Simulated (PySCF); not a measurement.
# The cost of calculations on C8H14O4

C8H14O4 (SMILES COC(=O)C(C)C(C)C(=O)OC) has 26 atoms, and is taken here as neutral and with spin multiplicity 1. An NMR calculation at the PBE0/pcSseg-1 level (274 basis functions) finished in 74 s in PySCF, on 1 thread of an Arm Neoverse V2. Every run below took under five minutes.

Neighbour distances: C–O 1.20 to 1.42 Å, C–C 1.52 to 1.53 Å, C–H 1.09 Å. NMR calculation with field gradients and fields on a grid, computed with PySCF 2.14.0 (with in-house routines). Settings: pcSseg-1 (274 functions); density fitting. PBE0 took 74 s on 1 thread of an Arm Neoverse V2. Result: mean C shielding 110.5 ppm, mean H shielding 29.17 ppm, HOMO–LUMO gap 8.16 eV.

Another geometry was used too. Neighbour distances: C–O 1.20 to 1.43 Å, C–C 1.52 to 1.55 Å, C–H 1.09 to 1.10 Å. Single point, run with PySCF 2.14.0 (with in-house routines). Settings: cc-pVDZ (238 functions); density fitting. B3LYP took 30 s on 1 thread of an Arm Neoverse V2. Result: energy −614.22725 hartree, HOMO–LUMO gap 7.39 eV, dipole 2.93 D.

Times are wall-clock times, each measured once on a shared host, where other jobs can slow it. The results hold for the settings shown, and need not be converged.
